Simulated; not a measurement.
# C4H7N3 at 3 levels of theory: results, times and hardware

C4H7N3 (SMILES Cc1cn(C)nn1) has 14 atoms, and is taken here as neutral and with spin multiplicity 1. A geometry optimisation at the PBE0/def2-svp level (133 basis functions) took 55 s, on 2 threads of an Intel Xeon at 2.3 GHz. Every run below took under a minute.

Neighbour distances: N–N 1.28 to 1.33 Å, C–N 1.35 to 1.43 Å, C–C 1.38 to 1.48 Å, C–H 1.07 to 1.09 Å. Single points, computed with an electronic-structure code. Hardware for each run: 4 threads of an Arm Neoverse V1.

| Method | Basis | Energy (hartree) | Wall time | Notes |
| --- | --- | --- | --- | --- |
| r²SCAN-D4 | def2-SVP (133 functions) | −320.43934 | 1.8 s | no search from other starts |
| HF | STO-3G (42 functions) | −314.88097 | 0.16 s |  |

No cost ratio is given, since the runs differ in settings.

Neighbour distances at the start: N–N 1.32 to 1.33 Å, C–N 1.34 to 1.46 Å, C–C 1.38 to 1.49 Å, C–H 1.08 to 1.11 Å. Geometry optimisation, computed with an electronic-structure code. Settings: def2-svp (133 functions); no search from other starts. PBE0 took 55 s on 2 threads of an Intel Xeon at 2.3 GHz. Result: energy −320.25708 hartree, dipole 4.34 D.

The PBE0/def2-svp run was launched with `dft run input.yaml --threads 2 --pin off --max-ram 8192MiB --backend cpu --events-out ev --progress --plain --runs-dir out`.

Times are wall-clock times, each measured once on a host shared with other jobs, which makes it rough. The program was a development build of December 2026, and later builds may differ in speed. Unless noted, its times include a search for a lower state from other starts. The results hold for the settings shown, and need not be converged.
